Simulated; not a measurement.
# What PBE and CCSD(T) cost for C4H6O2S

C4H6O2S has 13 atoms, and is taken here with a charge of +1 and with spin multiplicity 2. A run at the CCSD(T)/def2-TZVPP level (312 basis functions) needed 44 s, on one NVIDIA H100 GPU and 2 threads of an AMD EPYC 7R13 (Zen 3). Every run below took under a minute.

Neighbour distances: S–O 1.44 Å, C–S 1.80 Å, C–C 1.33 to 1.49 Å, C–H 1.08 to 1.09 Å. Single points, computed with an electronic-structure code. Settings: unrestricted. Each run used one NVIDIA H100 GPU and 2 threads of an AMD EPYC 7R13 (Zen 3).

| Method | Basis | Energy (hartree) | Correlation energy (hartree) | Wall time | Notes |
| --- | --- | --- | --- | --- | --- |
| PBE-D4 | def2-TZVPP (312 functions) | −703.90605 | – | 17 s |  |
| r²SCAN-D4 | def2-TZVPP (312 functions) | −704.23228 | – | 19 s |  |
| B3LYP-D4 | def2-TZVPP (312 functions) | −704.43772 | – | 14 s |  |
| PBE0-D4 | def2-TZVPP (312 functions) | −703.93288 | – | 13 s |  |
| ωB97M-V | def2-TZVPP (312 functions) | −704.26794 | – | 19 s |  |
| B2PLYP | def2-TZVPP (312 functions) | −704.03318 | – | 15 s | 11 frozen orbitals |
| MP2 | def2-QZVPP (592 functions) | −703.34441 | −1.34790 | 22 s | 11 frozen orbitals |
| CCSD(T) | def2-TZVPP (312 functions) | −703.31681 | −1.34774 | 44 s | 11 frozen orbitals |

No ratio to PBE-D4/def2-TZVPP is drawn for the higher levels, because of different settings or searches for a lower state.

The CCSD(T)/def2-TZVPP run was launched with `dft run in.yaml --threads 2 --pin off --events-out ev --progress --plain --max-ram 32768MiB --backend cuda --devices 0, --max-vram 18GiB`.

Times are wall-clock times, each measured once on a host shared with other jobs, which makes it rough. Other jobs may have used the GPU too. The program was a development build of December 2026, and later builds may differ in speed. Unless noted, its times include a search for a lower state from other starts. Results belong to these settings; their convergence is not shown here.
